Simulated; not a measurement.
# The cost of calculations on AlSiH2TeF

AlSiH2TeF has 6 atoms, and is taken here as neutral and with spin multiplicity 1. A run at the r²SCAN-D4/def2-SVP level (86 basis functions) finished in 6.0 s, on 1 thread of an Intel Xeon at 2.5 GHz (Skylake/Cascade Lake). Every run below took under ten seconds.

Neighbour distances: Al–Te 2.41 Å, Al–Si 2.50 Å, Al–F 1.71 Å, Si–H 1.49 Å. Single points, computed with an electronic-structure code. Each one ran with 1 thread of an Intel Xeon at 2.5 GHz (Skylake/Cascade Lake).
- r²SCAN-D4 (def2-SVP, 86 functions; no search from other starts; core potential): 6.0 s; energy −900.77933 hartree
- HF (STO-3G, 52 functions): 1.6 s; energy −7170.92844 hartree

No cost ratio is given, since the runs differ in settings.

The r²SCAN-D4/def2-SVP run was launched with `dft run input.yaml --threads 1 --pin off --max-ram 2610MiB --events-out events.jsonl --progress --plain --runs-dir runs`.

Each time is the wall time of a single run on a shared host, where other jobs can slow it. The times of the program are those of a development build of December 2026. Unless noted, its times include a search for a lower state from other starts. Results belong to these settings; their convergence is not shown here.
